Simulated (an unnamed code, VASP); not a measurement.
# How long does r²SCAN take for TiTa19?

The system is a slab of composition TiTa19. A relaxation of the atoms at the r²SCAN+rVV10 level (20 atoms, 5×5×1 k mesh) finished in 4.1 min in the unnamed code, on 4 threads of an Intel Xeon 6975P-C (Granite Rapids).

Starting cell: 20 atoms, edges of 5.707, 5.707 and 21.319 Å, angles of 90°, 90° and 109.5°. Relaxation of the atoms, run with the unnamed code. Settings: plane waves to 500 eV with PAW (an earlier set); a 5×5×1 k mesh; no spin polarisation. r²SCAN+rVV10 took 4.1 min on 4 threads of an Intel Xeon 6975P-C (Granite Rapids). Result: no gap.

Another structure of this composition: 20 atoms, edges of 5.749, 5.749 and 21.387 Å, angles of 90°, 90° and 109.5°. Single point with forces and stress, run with VASP 6.6.1. Settings: plane waves to 400 eV with PAW (Ta_pv, Ti_sv); an 8×8×1 k mesh; no spin polarisation; PBE-D3(BJ). Result: no gap, largest force 0.152 eV/Å.

The r²SCAN+rVV10 run was launched with `dft run input.yaml --threads 4 --pin off --max-ram 10240MiB --backend cpu --events-out ev --progress --plain --runs-dir out`.

Times are wall-clock times, each measured once on a shared host, where other jobs can slow it. The unnamed code was a development build of December 2026, and later builds may differ in speed. Results belong to these settings; their convergence is not shown here.
